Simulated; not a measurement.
# The cost of calculations on C2F3N

C2F3N (SMILES FC1=NC1(F)F) has 6 atoms, and is taken here as neutral and with spin multiplicity 1. A run at the CCSD(T)/def2-SVP level (84 basis functions) finished in 11 s, on 1 thread of an Arm Neoverse V1.

Neighbour distances: C–F 1.32 to 1.35 Å, C–N 1.28 to 1.51 Å, C–C 1.42 Å. Single points, run with an electronic-structure code. Hardware for each run: 1 thread of an Arm Neoverse V1.
- MP2 (def2-TZVPP, 186 functions; 6 frozen orbitals): 6.0 s; energy −429.82325 hartree, correlation energy −1.24202 hartree
- CCSD(T) (def2-SVP, 84 functions; 6 frozen orbitals): 11 s; energy −429.05619 hartree, correlation energy −1.00564 hartree

No cost ratio is given, since the runs differ in settings.

Another geometry was used too. Neighbour distances: C–F 1.29 to 1.34 Å, C–N 1.27 to 1.47 Å, C–C 1.43 Å. Single point, run with an electronic-structure code. Settings: def2-SVP (84 functions); no search from other starts. r²SCAN-D4 took 2.3 s on 1 thread of an Arm Neoverse V1. Result: energy −429.87391 hartree.

The CCSD(T)/def2-SVP run was launched with `dft run input.yaml --threads 1 --pin off --max-ram 2610MiB --events-out events.jsonl --progress --plain --runs-dir runs`.

Times are wall-clock times, each measured once on a shared host, where other jobs can slow it. The program was a development build of December 2026, and later builds may differ in speed. Unless noted, its times include a search for a lower state from other starts. The results hold for the settings shown, and need not be converged.
